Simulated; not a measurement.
The cost of calculations on CuN2H6Cl2

CuN2H6Cl2 has 11 atoms, and is taken here with a charge of +1 and with spin multiplicity 3, which need not be its ground state. A run at the CCSD(T)/def2-SVP level (125 basis functions) needed 84 s, on 4 threads of an Arm Neoverse V2, building on an earlier run. Every run below took under five minutes.

Neighbour distances: Cu–Cl 2.23 Å, Cu–N 2.08 Å, N–H 1.02 to 1.03 Å. Single points, run with an electronic-structure code. Settings: unrestricted; no search from other starts. Hardware for each run: 4 threads of an Arm Neoverse V2.

Method   Basis                      Energy (hartree)  Correlation energy (hartree)  Wall time  Notes
PBE-D4   def2-TZVP (217 functions)  −2673.17257       –                             11 s       started from an earlier run
PBE0-D4  def2-TZVP (217 functions)  −2673.22913       –                             37 s
B2PLYP   def2-TZVP (217 functions)  −2673.22232       –                             24 s       21 frozen orbitals; started from an earlier run
CCSD(T)  def2-SVP (125 functions)   −2670.51116       −0.94074                      84 s       21 frozen orbitals; started from an earlier run

No ratio to PBE-D4/def2-TZVP is drawn for PBE0-D4/def2-TZVP, B2PLYP/def2-TZVP or CCSD(T)/def2-SVP, because of different settings or a start from an earlier run. The T1 diagnostic reaches 0.045, so coupled cluster is less dependable here than usual.

The CCSD(T)/def2-SVP run was launched with:
    dft run in.yaml --threads 4 --pin off --events-out ev --progress --plain --max-ram 4787MiB

Each time is the wall time of a single run on a host shared with other jobs, which makes it rough. The times of the program are those of a development build of December 2026. The results hold for the settings shown, and need not be converged.
